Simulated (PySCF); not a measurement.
# C7H9OP at 2 levels of theory: results, times and hardware

C7H9OP (SMILES c1coc(PC2CC2)c1) has 18 atoms, and is taken here as neutral and with spin multiplicity 1. An NMR calculation at the PBE0/pcSseg-1 level (205 basis functions) needed 32 s in PySCF, on 1 thread of an Arm Neoverse V1. Every run below took under five minutes.

Neighbour distances include: C–P 1.81 to 1.83 Å, C–O 1.34 to 1.36 Å, C–C 1.36 to 1.51 Å, P–H 1.43 Å. TDDFT calculation with polarisability, computed with PySCF 2.14.0 (with in-house routines). Settings: def2-SVPD (259 functions); density fitting; continuum solvent, cyclohexane. CAM-B3LYP (6 singlets) took 63 s on 1 thread of an Arm Neoverse V1. Result: lowest singlet excitation 5.73 eV, HOMO–LUMO gap 8.73 eV.

The geometry is the same as above. NMR calculation, run with PySCF 2.14.0 (with in-house routines). Settings: pcSseg-1 (205 functions); density fitting; continuum solvent, tetrahydrofuran. PBE0 took 32 s on 1 thread of an Arm Neoverse V1. Result: mean C shielding 103.4 ppm, mean H shielding 27.84 ppm, HOMO–LUMO gap 6.46 eV.

Times are wall-clock times, each measured once on a host shared with other jobs, which makes it rough. The results hold for the settings shown, and need not be converged.
